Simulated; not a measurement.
# What r²SCAN and CCSD(T) cost for C4H10AlNS

C4H10AlNS (SMILES CC#[N+][AlH-]([CH3])[S]C) has 17 atoms, and is taken here as neutral and with spin multiplicity 1. A run at the CCSD(T)/def2-SVP level (156 basis functions) took 33 s, on 4 threads of an Arm Neoverse V2.

Neighbour distances include: Al–S 2.24 Å, C–S 1.84 Å, Al–N 2.07 Å, Al–C 1.98 Å. Single points, computed with an electronic-structure code. Each one ran with 4 threads of an Arm Neoverse V2.

| Method | Basis | Energy (hartree) | Correlation energy (hartree) | Wall time | Notes |
| --- | --- | --- | --- | --- | --- |
| MP2 | def2-TZVPP (379 functions) | −852.48645 | −1.13613 | 10 s | 15 frozen orbitals |
| CCSD(T) | def2-SVP (156 functions) | −851.91382 | −1.02471 | 33 s | 15 frozen orbitals |

No ratio is drawn from the two times, since the runs differ in settings.

Another geometry was used too. Neighbour distances include: Al–S 2.25 Å, C–S 1.82 Å, Al–N 2.00 Å, Al–C 1.99 Å. Single point, run with an electronic-structure code. Settings: def2-SVP (156 functions); no search from other starts. r²SCAN-D4 took 2.1 s on 4 threads of an Arm Neoverse V2. Result: energy −853.30884 hartree.

The CCSD(T)/def2-SVP run was launched with `dft run input.yaml --threads 4 --pin off --max-ram 7830MiB --events-out events.jsonl --progress --plain --runs-dir runs`.

Each time is the wall time of a single run on a shared host, where other jobs can slow it. The program was a development build of December 2026, and later builds may differ in speed. Unless noted, its times include a search for a lower state from other starts. Results belong to these settings; their convergence is not shown here.
